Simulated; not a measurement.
The cost of calculations on CH2AlBrTe

CH2AlBrTe has 6 atoms, and is taken here as neutral and with spin multiplicity 1. A run at the r²SCAN-D4/def2-SVP level (100 basis functions) needed 5.1 s, on 1 thread of an Arm Neoverse V1. Every run below took under ten seconds.

Neighbour distances include: Al–Te 2.51 Å, C–Te 2.33 Å, Al–Br 2.52 Å, C–Br 2.09 Å. Single points, run with an electronic-structure code. Each one ran with 1 thread of an Arm Neoverse V1.

Method     Basis                     Energy (hartree)  Wall time  Notes
r²SCAN-D4  def2-SVP (100 functions)  −3123.51979       5.1 s      no search from other starts; core potential
HF         STO-3G (61 functions)     −9369.34542       1.3 s

No ratio is drawn from the two times, since the runs differ in settings.

The r²SCAN-D4/def2-SVP run was launched with:
    dft run input.yaml --threads 1 --pin off --max-ram 2610MiB --events-out events.jsonl --progress --plain --runs-dir runs

Times are wall-clock times, each measured once on a host shared with other jobs, which makes it rough. The times of the program are those of a development build of December 2026. Unless noted, its times include a search for a lower state from other starts. Results belong to these settings; their convergence is not shown here.
